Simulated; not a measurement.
What PBEsol and r²SCAN cost for MgCd15Te16

The system is a periodic cell of composition MgCd15Te16. A run at the r²SCAN level (32 atoms, 4×4×4 k mesh) took 76 s, on 8 threads of an Intel Xeon Platinum 8488C (Sapphire Rapids). Every run below took under five minutes.

Cell: 32 atoms, space group I-43m, edges of 11.234 Å, angles of 109.5°, 34.11 Å³ per atom. Single points with forces, stress and bands on a path, run with an electronic-structure code. Settings: a 4×4×4 k mesh; no spin polarisation. Hardware for each run: 8 threads of an Intel Xeon Platinum 8488C (Sapphire Rapids).

Method  Basis        Gap (eV)  Pressure (GPa)  Largest force (eV/Å)  Wall time
PBEsol  PAW, 420 eV  0.75      0.0             0.006                 4.7 min
r²SCAN  PAW, 500 eV  1.37      1.3             0.110                 76 s

No ratio is drawn from the two times, since the runs differ in settings.

The r²SCAN run was launched with:
    dft run input.yaml --threads 8 --pin off --max-ram 22528MiB --backend cpu --events-out ev --progress --plain --runs-dir out

Each time is the wall time of a single run on a shared host, where other jobs can slow it. The program was a development build of December 2026, and later builds may differ in speed. Gaps are read on the k mesh, which can miss the band edges. The results hold for the settings shown, and need not be converged.
